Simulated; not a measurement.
C2H3Al2F at 4 levels of theory: results, times and hardware

C2H3Al2F (SMILES [F][AlH][C]#[C][AlH2]) has 8 atoms, and is taken here as neutral and with spin multiplicity 1. A run at the CCSD(T)/def2-SVP level (93 basis functions) finished in 8.7 s, on 2 threads of an AMD EPYC (Zen 3).

Neighbour distances: Al–F 1.67 Å, Al–C 1.90 to 1.92 Å, C–C 1.23 Å, Al–H 1.56 to 1.58 Å. Single points, run with an electronic-structure code. Hardware for each run: 2 threads of an AMD EPYC (Zen 3).

Method   Basis                       Energy (hartree)  Correlation energy (hartree)  HOMO–LUMO gap (eV)  Dipole (D)  Wall time  Notes
PBE0     def2-TZVPD (227 functions)  −662.39816        –                             6.12                1.73        18 s       also forces
MP2      def2-TZVPP (219 functions)  −661.58133        −0.69364                      –                   –           9.6 s      13 frozen orbitals
CCSD(T)  def2-SVP (93 functions)     −661.10044        −0.59958                      –                   –           8.7 s      13 frozen orbitals

No ratio to PBE0/def2-TZVPD is drawn for MP2/def2-TZVPP or CCSD(T)/def2-SVP, since the runs differ in settings.

Another geometry was used too. Neighbour distances: Al–F 1.65 Å, Al–C 1.95 Å, C–C 1.23 Å, Al–H 1.52 to 1.55 Å. Single point, run with an electronic-structure code. Settings: def2-SVP (93 functions); no search from other starts. r²SCAN-D4 took 3.6 s on 2 threads of an AMD EPYC (Zen 3). Result: energy −662.29231 hartree.

The CCSD(T)/def2-SVP run was launched with:
    dft run input.yaml --threads 2 --pin off --max-ram 4350MiB --events-out events.jsonl --progress --plain --runs-dir runs

Each time is the wall time of a single run on a host shared with other jobs, which makes it rough. The times of the program are those of a development build of December 2026. Unless noted, its times include a search for a lower state from other starts. The results hold for the settings shown, and need not be converged.
